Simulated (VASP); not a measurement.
The cost of calculations on RbSr3

The system is a crystal of composition RbSr3. A relaxation of cell and atoms at the r²SCAN level (4 atoms, 4×4×4 k mesh) needed 11 min in VASP, with 1 MPI rank on an Intel Xeon.

Starting cell: 4 atoms, space group Fm-3m, edges of 7.025 Å, angles of 60°, 61.29 Å³ per atom. Relaxations of cell and atoms, run with VASP 6.6.1. Settings: no spin polarisation.

Method  Basis                       k mesh  Relaxed volume (Å³/atom)  Gap (eV)  Wall time  Hardware
LDA     PAW (Rb_sv, Sr_sv), 500 eV  8×8×8   54.22                     none      6.8 min    1 MPI rank, Intel Xeon Platinum 8488C (Sapphire Rapids)
PBEsol  PAW (Rb_sv, Sr_sv), 500 eV  4×4×4   57.24                     none      2.6 min    1 MPI rank, Intel Xeon
r²SCAN  PAW (Rb_sv, Sr_sv), 550 eV  4×4×4   62.52                     none      11 min     1 MPI rank, Intel Xeon

No ratio to LDA is drawn for r²SCAN, since the runs differ in hardware and settings. The time of r²SCAN includes a first relaxation with PBE, which took 1.9 min.

Each step of the r²SCAN run was launched with:
    mpirun -np 1 vasp_std > vasp.out

Each time is the wall time of a single run on a host shared with other jobs, which makes it rough. Results belong to these settings; their convergence is not shown here.
